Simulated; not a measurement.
C4H6CuN2 at 4 levels of theory: results, times and hardware

C4H6CuN2 has 13 atoms, and is taken here with a charge of +2 and with spin multiplicity 2. A run at the CCSD(T)/def2-SVP level (145 basis functions) finished in 2.6 min, on 4 threads of an Arm Neoverse V1, building on an earlier run. Every run below took under five minutes.

Neighbour distances: Cu–N 1.86 Å, C–N 1.15 Å, C–C 1.44 Å, C–H 1.10 Å. Single points, computed with an electronic-structure code. Settings: unrestricted; no search from other starts. Each one ran with 4 threads of an Arm Neoverse V1.

Method   Basis                      Energy (hartree)  Correlation energy (hartree)  Wall time  Notes
PBE-D4   def2-TZVP (267 functions)  −1904.91592       –                             24 s       started from an earlier run
LC-ωPBE  def2-TZVP (267 functions)  −1905.08255       –                             22 s       started from an earlier run
PBE0-D4  def2-TZVP (267 functions)  −1904.93351       –                             38 s
CCSD(T)  def2-SVP (145 functions)   −1902.94692       −1.10676                      2.6 min    15 frozen orbitals; started from an earlier run

No ratio to PBE-D4/def2-TZVP is drawn for LC-ωPBE/def2-TZVP, PBE0-D4/def2-TZVP or CCSD(T)/def2-SVP, because of different settings or a start from an earlier run.

The CCSD(T)/def2-SVP run was launched with:
    dft run in.yaml --threads 4 --pin off --events-out ev --progress --plain --max-ram 4787MiB

Times are wall-clock times, each measured once on a host shared with other jobs, which makes it rough. The program was a development build of December 2026, and later builds may differ in speed. Results belong to these settings; their convergence is not shown here.
